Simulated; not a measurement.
# TaNbCu6S8: results and run times by method

The system is a crystal of composition TaNbCu6S8. A run at the HSE06 level (16 atoms, 2×2×4 k mesh) needed 3.2 min, on one NVIDIA H100 GPU and 2 threads of an AMD EPYC 7R13 (Zen 3). Every run below took under five minutes.

Cell: 16 atoms, space group P-4m2, edges of 7.763, 7.763 and 5.489 Å, angles of 90°, 20.67 Å³ per atom. Single points with forces, stress and bands on a path, run with an electronic-structure code. Settings: no spin polarisation. Hardware for each run: one NVIDIA H100 GPU and 2 threads of an AMD EPYC 7R13 (Zen 3).
- PBE (plane waves to 420 eV with PAW; 4×4×6 mesh; also fields on a grid): 25 s; gap 1.72 eV, pressure 2.0 GPa, largest force 0.264 eV/Å
- r²SCAN (plane waves to 500 eV with PAW; 4×4×6 mesh): 27 s; gap 1.87 eV, pressure 0.0 GPa, largest force 0.001 eV/Å
- HSE06 (plane waves to 420 eV with PAW; 2×2×4 mesh): 3.2 min; gap 2.69 eV, pressure 1.0 GPa, largest force 0.324 eV/Å
- PBE0 (plane waves to 420 eV with PAW; 2×2×4 mesh): 3.7 min; gap 3.41 eV, pressure 0.9 GPa, largest force 0.331 eV/Å

No ratio to PBE is drawn for r²SCAN, HSE06 or PBE0, since the runs differ in settings. A busy host probably lengthened the runs of PBE and r²SCAN.

Starting cell: 16 atoms, space group P-4m2, edges of 7.845, 7.845 and 5.547 Å, angles of 90°, 21.33 Å³ per atom. Relaxation of cell and atoms, run with an electronic-structure code. Further output: fields on a grid. Settings: plane waves to 500 eV with PAW; a 4×4×4 k mesh; no spin polarisation. r²SCAN took 50 s on one NVIDIA H100 GPU and 2 threads of an AMD EPYC 7R13 (Zen 3). Result: relaxed volume 20.67 Å³/atom, gap 1.87 eV.

Each time is the wall time of a single run on a host shared with other jobs, which makes it rough. Other jobs may have used the GPU too. The program was a development build of December 2026, and later builds may differ in speed. Gaps are read on the k mesh, which can miss the band edges. Results belong to these settings; their convergence is not shown here.
